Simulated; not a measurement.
# LiAl3: results and run times by method

LiAl3 has 4 atoms, and is taken here with a charge of +1 and with spin multiplicity 4, which need not be its ground state. A run at the CCSD(T)/def2-TZVPP level (145 basis functions) needed 4.7 s, on 4 threads of an AMD EPYC 9R45 (Zen 5), building on an earlier run. Every run below took under ten seconds.

Neighbour distances: Al–Al 2.49 to 2.85 Å, Li–Al 2.80 Å. Single points, computed with an electronic-structure code. Settings: unrestricted; started from an earlier run. Each one ran with 4 threads of an AMD EPYC 9R45 (Zen 5).

| Method | Basis | Energy (hartree) | Correlation energy (hartree) | Wall time | Notes |
| --- | --- | --- | --- | --- | --- |
| PBE-D4 | def2-TZVP (125 functions) | −734.13384 | – | 0.70 s | no search from other starts |
| revPBE-D4 | def2-TZVP (125 functions) | −734.41070 | – | 0.65 s | no search from other starts |
| r²SCAN-D4 | def2-TZVP (125 functions) | −734.46204 | – | 1.5 s | no search from other starts |
| HF | def2-TZVP (125 functions) | −732.97314 | – | 0.75 s | no search from other starts |
| PBE0-D4 | def2-TZVP (125 functions) | −734.19550 | – | 1.7 s |  |
| r²SCAN0-D4 | def2-TZVP (125 functions) | −734.44609 | – | 1.8 s | no search from other starts |
| r²SCANh-D4 | def2-TZVP (125 functions) | −734.45541 | – | 1.7 s | no search from other starts |
| B2PLYP | def2-TZVP (125 functions) | −734.18504 | – | 1.6 s | 15 frozen orbitals; no search from other starts |
| MP2 | def2-TZVP (125 functions) | −733.16205 | −0.18890 | 0.60 s | 15 frozen orbitals; no search from other starts |
| RPA@PBE | def2-TZVP (125 functions) | −733.34964 | −0.41344 | 1.0 s | 15 frozen orbitals; no search from other starts |
| CCSD(T) | def2-TZVPP (145 functions) | −733.21561 | −0.24220 | 4.7 s | 15 frozen orbitals; no search from other starts |

No ratio to PBE-D4/def2-TZVP is drawn for the higher levels, because of different settings or a start from an earlier run.

The CCSD(T)/def2-TZVPP run was launched with `dft run in.yaml --threads 4 --pin off --events-out ev --progress --plain --max-ram 3916MiB`.

Each time is the wall time of a single run on a host shared with other jobs, which makes it rough. The times of the program are those of a development build of December 2026. Unless noted, its times include a search for a lower state from other starts. Results belong to these settings; their convergence is not shown here.
